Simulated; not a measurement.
# What PBE and HSE06 cost for Zr18TiO36Cl4

The system is a slab of composition Zr18TiO36Cl4. A run at the HSE06-D3(BJ) level (59 atoms, 1×1×1 k mesh) took 12 s, on one NVIDIA H100 GPU and 4 threads of an AMD EPYC 7R13 (Zen 3). Every run below took under a minute.

Cell: 59 atoms, edges of 10.798, 10.798 and 19.908 Å, angles of 90°, 90° and 60°. Single points, computed with an electronic-structure code. Settings: a 1×1×1 k mesh; no spin polarisation. Each run used one NVIDIA H100 GPU and 4 threads of an AMD EPYC 7R13 (Zen 3).

| Method | Basis | Gap (eV) | Largest force (eV/Å) | Wall time | Notes |
| --- | --- | --- | --- | --- | --- |
| PBE-D3(BJ) | PAW, 420 eV | 2.75 | 1.082 | 2.4 s | also forces |
| r²SCAN+rVV10 | PAW, 500 eV | 3.08 | 1.136 | 13 s | also forces |
| HSE06-D3(BJ) | PAW, 420 eV | 4.16 | – | 12 s |  |

No ratio to PBE-D3(BJ) is drawn for r²SCAN+rVV10 or HSE06-D3(BJ), since the runs differ in settings. From PBE-D3(BJ) to HSE06-D3(BJ) the gap goes from 2.75 to 4.16 eV. The forces show that the atoms are well away from equilibrium.

Times are wall-clock times, each measured once on a host shared with other jobs, which makes it rough. Other jobs may have used the GPU too. The program was a development build of December 2026, and later builds may differ in speed. Gaps lie between the cell's highest filled and lowest empty level on the k mesh. Results belong to these settings; their convergence is not shown here.
